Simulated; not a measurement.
# What PBE and PBE0 cost for BSn27H40

BSn27H40 has 68 atoms, and is taken here with a charge of +1 and with spin multiplicity 1. A run at the PBE0-D4/def2-SVP level (916 basis functions) finished in 13 s, on one NVIDIA H100 GPU and 11 threads of an AMD EPYC 7R13 (Zen 3). Every run below took under a minute.

Neighbour distances: Sn–Sn 2.81 to 3.33 Å, B–Sn 2.27 to 2.33 Å, Sn–H 1.73 to 1.75 Å. Single points, computed with an electronic-structure code. Settings: def2-SVP (916 functions); no search from other starts; density fitting; core potential. Each run used one NVIDIA H100 GPU and 11 threads of an AMD EPYC 7R13 (Zen 3).

| Method | Energy (hartree) | HOMO–LUMO gap (eV) | Wall time | Notes |
| --- | --- | --- | --- | --- |
| PBE-D4 | −5835.02549 | 0.04 | 9.5 s | started from an earlier run |
| B97M-V | −5835.06831 | 0.01 | 18 s | started from an earlier run |
| PBE0-D4 | −5835.34795 | 0.75 | 13 s |  |

No ratio to PBE-D4 is drawn for B97M-V or PBE0-D4, because of different settings or a start from an earlier run.

The PBE0-D4 run was launched with `dft run in.yaml --threads 11 --pin off --events-out ev --progress --plain --max-ram 110592MiB --backend cuda --devices 0, --max-vram 75GiB`.

Each time is the wall time of a single run on a shared host, where other jobs can slow it. The program was a development build of December 2026, and later builds may differ in speed. Results belong to these settings; their convergence is not shown here.
